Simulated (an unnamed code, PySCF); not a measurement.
# Timings for C4H8Ge: r²SCAN, CCSD(T) and more

C4H8Ge (SMILES CC#C[CH2][GeH3]) has 13 atoms, and is taken here as neutral and with spin multiplicity 1. A run at the CCSD(T)/def2-SVP level (128 basis functions) finished in 25 s in the unnamed code, on 2 threads of an Intel Xeon Platinum 8375C (Ice Lake).

Neighbour distances: Ge–C 1.99 Å, C–C 1.23 to 1.46 Å, Ge–H 1.55 Å, C–H 1.11 Å. Single points, run with the unnamed code. Each run used 2 threads of an Intel Xeon Platinum 8375C (Ice Lake).

| Method | Basis | Energy (hartree) | Correlation energy (hartree) | Wall time | Notes |
| --- | --- | --- | --- | --- | --- |
| MP2 | def2-TZVPP (284 functions) | −2232.40368 | −0.91622 | 13 s | 13 frozen orbitals |
| CCSD(T) | def2-SVP (128 functions) | −2231.90227 | −0.84825 | 25 s | 13 frozen orbitals |

No ratio is drawn from the two times, since the runs differ in settings.

Another geometry was used too. Neighbour distances: Ge–C 1.98 Å, C–C 1.20 to 1.45 Å, Ge–H 1.49 to 1.50 Å, C–H 1.09 Å. Single point, computed with PySCF 2.14.0 (with in-house routines). Settings: def2-TZVP (220 functions); density fitting; CAM-B3LYP. Result: energy −2234.25528 hartree, HOMO–LUMO gap 9.85 eV, dipole 0.49 D.

Neighbour distances: Ge–C 1.98 Å, C–C 1.20 to 1.45 Å, Ge–H 1.49 to 1.50 Å, C–H 1.09 Å. Single point, computed with the unnamed code. Settings: def2-SVP (128 functions); no search from other starts. r²SCAN-D4 took 1.5 s on 2 threads of an Intel Xeon Platinum 8375C (Ice Lake). Result: energy −2233.68754 hartree, HOMO–LUMO gap 6.44 eV.

The CCSD(T)/def2-SVP run was launched with `dft run input.yaml --threads 2 --pin off --max-ram 5220MiB --events-out events.jsonl --progress --plain --runs-dir runs`.

Each time is the wall time of a single run on a shared host, where other jobs can slow it. The unnamed code was a development build of December 2026, and later builds may differ in speed. Unless noted, its times include a search for a lower state from other starts. The results hold for the settings shown, and need not be converged.
